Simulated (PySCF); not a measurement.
What B97-D and B3LYP cost for C4H7O2

C4H7O2 (SMILES CC(C)C(=O)[O-]) has 13 atoms, and is taken here with a charge of −1 and with spin multiplicity 1. An NMR calculation at the B3LYP/pcSseg-1 level (137 basis functions) finished in 10 s in PySCF, on 1 thread of an Arm Neoverse V1. Every run below took under a minute.

Neighbour distances: C–O 1.25 Å, C–C 1.52 to 1.58 Å, C–H 1.10 to 1.11 Å. NMR calculations, run with PySCF 2.14.0 (with in-house routines). Settings: pcSseg-1 (137 functions); density fitting. Hardware for each run: 1 thread of an Arm Neoverse V1.

Method    Mean C shielding (ppm)  Mean H shielding (ppm)  HOMO–LUMO gap (eV)  Wall time
B97-D     115.8                   30.24                   4.11                18 s
KT2       121.3                   30.05                   4.08                19 s
B3LYP     113.6                   30.29                   5.80                10 s
PBE0      120.0                   30.22                   6.43                10 s
mPW1PW91  119.1                   30.27                   6.51                10 s

With matching settings and hardware, PBE0 took about 0.57 times as long as B97-D. A ratio under one can come from fewer iterations or a quieter host.

Times are wall-clock times, each measured once on a shared host, where other jobs can slow it. The results hold for the settings shown, and need not be converged.
